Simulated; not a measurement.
# Timings for Si2H2Cl2F: HF and r²SCAN

Si2H2Cl2F (SMILES F[SiH](Cl)[SiH+]Cl) has 7 atoms, and is taken here with a charge of +1 and with spin multiplicity 1. A run at the r²SCAN-D4/def2-SVP level (96 basis functions) finished in 5.7 s, on 1 thread of an Intel Xeon at 2.5 GHz (Skylake/Cascade Lake).

Neighbour distances: Si–Cl 1.95 to 1.97 Å, Si–Si 2.40 Å, Si–F 1.60 Å, Si–H 1.45 to 1.47 Å. Single points, computed with an electronic-structure code. Each one ran with 1 thread of an Intel Xeon at 2.5 GHz (Skylake/Cascade Lake).

| Method | Basis | Energy (hartree) | HOMO–LUMO gap (eV) | Wall time | Notes |
| --- | --- | --- | --- | --- | --- |
| r²SCAN-D4 | def2-SVP (96 functions) | −1599.54612 | 3.07 | 5.7 s | no search from other starts |
| HF | STO-3G (43 functions) | −1579.44909 | – | 1.2 s |  |

No ratio is drawn from the two times, since the runs differ in settings.

The r²SCAN-D4/def2-SVP run was launched with `dft run input.yaml --threads 1 --pin off --max-ram 2610MiB --events-out events.jsonl --progress --plain --runs-dir runs`.

Times are wall-clock times, each measured once on a host shared with other jobs, which makes it rough. The program was a development build of December 2026, and later builds may differ in speed. Unless noted, its times include a search for a lower state from other starts. The results hold for the settings shown, and need not be converged.
